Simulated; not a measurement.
The cost of calculations on SnGe

The system is a crystal of composition SnGe. A run at the HSE06 level (4 atoms, 6×6×6 k mesh) took 2.0 min, on 4 threads of an Intel Xeon 6975P-C (Granite Rapids).

Cell: 4 atoms, space group R-3m, edges of 4.317, 4.317 and 8.722 Å, angles of 60.3°, 60.3° and 60°, 28.88 Å³ per atom. Single points with forces and stress, run with an electronic-structure code. Settings: plane waves to 420 eV with PAW; no spin polarisation.

Method  k mesh    Gap (eV)  Pressure (GPa)  Largest force (eV/Å)  Wall time  Hardware                                        Notes
PBEsol  18×18×18  none      0.0             0.017                 29 s       2 threads, Intel Xeon 6975P-C (Granite Rapids)
HSE06   6×6×6     none      0.3             0.180                 2.0 min    4 threads, Intel Xeon 6975P-C (Granite Rapids)  also bands on a path and fields on a grid

No cost ratio is given, since the runs differ in hardware and settings.

Starting cell: 4 atoms, space group R-3m, edges of 7.725 Å, angles of 33°, 30.36 Å³ per atom. Relaxation of cell and atoms, run with an electronic-structure code. Settings: plane waves to 500 eV with PAW; a 6×6×6 k mesh; no spin polarisation. r²SCAN took 68 s on 2 threads of an Arm Neoverse V1. Result: relaxed volume 29.14 Å³/atom, no gap.

The HSE06 run was launched with:
    dft run input.yaml --threads 4 --pin off --max-ram 10240MiB --backend cpu --events-out ev --progress --plain --runs-dir out

Each time is the wall time of a single run on a host shared with other jobs, which makes it rough. The program was a development build of December 2026, and later builds may differ in speed. The results hold for the settings shown, and need not be converged.
